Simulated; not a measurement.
# The cost of calculations on SrO

The system is a crystal of composition SrO. A run at the HSE06 level (2 atoms, 6×6×6 k mesh) took 14 s, on 2 threads of an Arm Neoverse V2. Every run below took under a minute.

Cell: 2 atoms, space group P-6m2, edges of 3.533, 3.533 and 3.207 Å, angles of 90°, 90° and 120°, 17.33 Å³ per atom. Single points with forces, stress, populations and fields on a grid, computed with an electronic-structure code. Settings: no spin polarisation. Each one ran with 2 threads of an Arm Neoverse V2.

| Method | Basis | k mesh | Gap (eV) | Pressure (GPa) | Wall time | Notes |
| --- | --- | --- | --- | --- | --- | --- |
| PBE | PAW, 420 eV | 12×12×10 | 2.81 | 0.0 | 15 s | also bands on a path, DOS and Bader charges |
| r²SCAN | PAW, 500 eV | 12×12×10 | 3.31 | −2.0 | 6.8 s |  |
| HSE06 | PAW, 420 eV | 6×6×6 | 4.25 | −2.2 | 14 s |  |

No ratio to PBE is drawn for r²SCAN or HSE06, since the runs differ in settings.

The HSE06 run was launched with `dft run input.yaml --threads 2 --pin off --max-ram 2662MiB --backend cpu --events-out ev --progress --plain --runs-dir out`.

Times are wall-clock times, each measured once on a shared host, where other jobs can slow it. The program was a development build of December 2026, and later builds may differ in speed. Gaps are read on the k mesh, which can miss the band edges. The results hold for the settings shown, and need not be converged.
